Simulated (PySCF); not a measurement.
What PBE0 and B3LYP cost for C5H10P

C5H10P (SMILES CC1=CC[PH2+]C1) has 16 atoms, and is taken here with a charge of +1 and with spin multiplicity 1. A TDDFT calculation at the B3LYP/def2-SVPD level (204 basis functions) took 18 s in PySCF, on 1 thread of an Intel Xeon 6975P-C (Granite Rapids). Every run below took under a minute.

Neighbour distances: C–P 1.84 to 1.85 Å, C–C 1.35 to 1.58 Å, P–H 1.34 to 1.38 Å, C–H 1.08 to 1.17 Å. TDDFT calculation with polarisability, run with PySCF 2.14.0 (with in-house routines). Settings: def2-SVPD (204 functions); density fitting. B3LYP (5 singlets and 2 triplets) took 18 s on 1 thread of an Intel Xeon 6975P-C (Granite Rapids). Result: lowest singlet excitation 5.10 eV, HOMO–LUMO gap 6.06 eV.

The geometry is the same as above. NMR calculation with field gradients, run with PySCF 2.14.0 (with in-house routines). Settings: pcSseg-1 (159 functions); density fitting. PBE0 took 13 s on 1 thread of an Intel Xeon 6975P-C (Granite Rapids). Result: mean C shielding 108.0 ppm, mean H shielding 27.13 ppm, HOMO–LUMO gap 6.48 eV.

Times are wall-clock times, each measured once on a host shared with other jobs, which makes it rough. Results belong to these settings; their convergence is not shown here.
